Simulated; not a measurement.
# How long does B3LYP take for Cr2B2?

Cr2B2 has 4 atoms, and is taken here as neutral and with spin multiplicity 1. A run at the B3LYP-D4/def2-TZVP level (152 basis functions) needed 6.0 s, on 4 threads of an Arm Neoverse V1, building on an earlier run.

Neighbour distances: Cr–Cr 1.93 Å, Cr–B 1.86 Å. Single points, computed with an electronic-structure code. Settings: def2-TZVP (152 functions); no search from other starts; started from an earlier run. Each run used 4 threads of an Arm Neoverse V1.

| Method | Energy (hartree) | HOMO–LUMO gap (eV) | Dipole (D) | Wall time | Notes |
| --- | --- | --- | --- | --- | --- |
| PBE-D4 | −2137.94210 | 0.88 | 2.86 | 3.8 s | also forces |
| r²SCAN-D4 | −2138.32999 | 1.19 | – | 6.0 s |  |
| B3LYP-D4 | −2138.41144 | 2.59 | – | 6.0 s |  |
| BHLYP-D4 | −2138.08635 | 4.30 | – | 14 s |  |
| PBE0-D4 | −2137.83378 | 3.01 | – | 4.7 s |  |

No ratio to PBE-D4 is drawn for the higher levels, since the runs differ in settings.

The B3LYP-D4 run was launched with `dft run in.yaml --threads 4 --pin off --events-out ev --progress --plain --max-ram 3916MiB`.

Each time is the wall time of a single run on a shared host, where other jobs can slow it. The program was a development build of December 2026, and later builds may differ in speed. Results belong to these settings; their convergence is not shown here.
